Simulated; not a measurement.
# C3H12BN at 2 levels of theory: results, times and hardware

C3H12BN has 17 atoms, and is taken here with a charge of −1 and with spin multiplicity 2. A run at the PBE0/def2-SVPD level (196 basis functions) finished in 8.1 s, on 2 threads of an Arm Neoverse V2. Every run below took under a minute.

Neighbour distances include: C–N 1.46 Å, B–N 1.66 Å, B–C 1.62 Å, N–H 1.02 Å. Single point, run with an electronic-structure code. Settings: def2-SVPD (196 functions); unrestricted; no search from other starts. PBE0 took 8.1 s on 2 threads of an Arm Neoverse V2. Result: energy −200.73574 hartree.

Another geometry was used too. Neighbour distances include: C–N 1.47 Å, B–N 1.65 Å, B–C 1.61 Å, N–H 1.02 Å. Single point with forces, computed with an electronic-structure code. Settings: ANO-RCC-VTZP (318 functions); unrestricted; scalar-relativistic. SVWN5 took 23 s on 4 threads of an Arm Neoverse N1. Result: energy −199.41601 hartree.

The PBE0/def2-SVPD run was launched with `dft run input.yaml --threads 2 --pin off --max-ram 6090MiB --events-out events.jsonl --progress --plain --runs-dir runs`.

Each time is the wall time of a single run on a host shared with other jobs, which makes it rough. The program was a development build of December 2026, and later builds may differ in speed. Unless noted, its times include a search for a lower state from other starts. The results hold for the settings shown, and need not be converged.
